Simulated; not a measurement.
# The cost of calculations on AlSi5

AlSi5 has 6 atoms, and is taken here with a charge of −1 and with spin multiplicity 3, which need not be its ground state. A run at the PBE0-D4/def2-TZVPD level (258 basis functions) finished in 34 s, on 4 threads of an Arm Neoverse V2.

Neighbour distances: Si–Si 2.34 to 2.74 Å, Al–Si 2.45 to 2.75 Å. Single points, run with an electronic-structure code. Settings: def2-TZVPD (258 functions); unrestricted; no search from other starts. Each one ran with 4 threads of an Arm Neoverse V2.
- PBE-D4 (started from an earlier run): 18 s; energy −1689.14481 hartree
- r²SCAN-D4 (started from an earlier run): 24 s; energy −1689.82422 hartree
- PBE0-D4: 34 s; energy −1689.27510 hartree

No ratio to PBE-D4 is drawn for r²SCAN-D4 or PBE0-D4, because of different settings or a start from an earlier run. The highest filled level lies above zero in at least one run, where the extra charge is then held only by the finite basis.

The PBE0-D4 run was launched with `dft run in.yaml --threads 4 --pin off --events-out ev --progress --plain --max-ram 4787MiB`.

Each time is the wall time of a single run on a shared host, where other jobs can slow it. The program was a development build of December 2026, and later builds may differ in speed. Results belong to these settings; their convergence is not shown here.
